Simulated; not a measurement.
# What PBE and RPA@PBE cost for Zn6H8O10

Zn6H8O10 has 24 atoms, and is taken here as neutral and with spin multiplicity 1. A run at the RPA@PBE/def2-SVP level (366 basis functions) finished in 27 s, on one NVIDIA H100 GPU and 2 threads of an AMD EPYC 7R13 (Zen 3), building on an earlier run.

Neighbour distances: Zn–Zn 2.48 to 2.89 Å, Zn–O 1.88 to 2.26 Å, O–H 0.97 to 1.01 Å. Single points, run with an electronic-structure code. Hardware for each run: one NVIDIA H100 GPU and 2 threads of an AMD EPYC 7R13 (Zen 3).

| Method | Basis | Energy (hartree) | Correlation energy (hartree) | HOMO–LUMO gap (eV) | Dipole (D) | Wall time | Notes |
| --- | --- | --- | --- | --- | --- | --- | --- |
| PBE-D4 | def2-SVP (366 functions) | −11429.41459 | – | 2.89 | – | 16 s | no search from other starts; started from an earlier run |
| r²SCAN-D4 | def2-TZVP (646 functions) | −11433.84407 | – | 3.47 | 4.21 | 24 s | no search from other starts; density fitting; started from an earlier run; also forces |
| HF | 6-31G (268 functions) | −11418.61720 | – | 11.82 | – | 21 s | no search from other starts |
| B3LYP-D4 | 6-31G (268 functions) | −11432.20259 | – | 4.45 | – | 23 s | no search from other starts |
| PBE0-D4 | def2-SVP (366 functions) | −11429.57182 | – | 5.33 | – | 19 s | no search from other starts; started from an earlier run |
| ωB97M-V | def2-SVPD (498 functions) | −11431.24036 | – | – | 4.35 | 32 s | density fitting; also forces |
| MP2 | def2-SVP (366 functions) | −11422.29488 | −3.75814 | – | – | 24 s | 64 frozen orbitals; no search from other starts; started from an earlier run |
| RPA@PBE | def2-SVP (366 functions) | −11423.39451 | −5.13367 | – | – | 27 s | 64 frozen orbitals; no search from other starts; started from an earlier run |

No ratio to PBE-D4/def2-SVP is drawn for the higher levels, because of different settings or a start from an earlier run. A busy host probably lengthened these runs.

The RPA@PBE/def2-SVP run was launched with `dft run in.yaml --threads 2 --pin off --events-out ev --progress --plain --max-ram 32768MiB --backend cuda --devices 0, --max-vram 18GiB`.

Each time is the wall time of a single run on a shared host, where other jobs can slow it. Other jobs may have used the GPU too. The program was a development build of December 2026, and later builds may differ in speed. Unless noted, its times include a search for a lower state from other starts. The results hold for the settings shown, and need not be converged.
